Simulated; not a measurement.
# How long does r²SCAN take for AlSiHSO2?

AlSiHSO2 has 6 atoms, and is taken here as neutral and with spin multiplicity 1. A run at the r²SCAN-D4/def2-SVP level (87 basis functions) finished in 6.3 s, on 1 thread of an AMD EPYC (Zen 3). Every run below took under ten seconds.

Neighbour distances: Si–S 1.98 Å, Si–O 1.61 to 1.63 Å, Al–O 1.68 Å, O–H 0.96 Å. Single points, run with an electronic-structure code. Each one ran with 1 thread of an AMD EPYC (Zen 3).
- r²SCAN-D4 (def2-SVP, 87 functions; no search from other starts): 6.3 s; energy −1080.75401 hartree
- HF (STO-3G, 38 functions): 1.3 s; energy −1066.07757 hartree

No cost ratio is given, since the runs differ in settings.

The r²SCAN-D4/def2-SVP run was launched with `dft run input.yaml --threads 1 --pin off --max-ram 2610MiB --events-out events.jsonl --progress --plain --runs-dir runs`.

Each time is the wall time of a single run on a host shared with other jobs, which makes it rough. The program was a development build of December 2026, and later builds may differ in speed. Unless noted, its times include a search for a lower state from other starts. The results hold for the settings shown, and need not be converged.
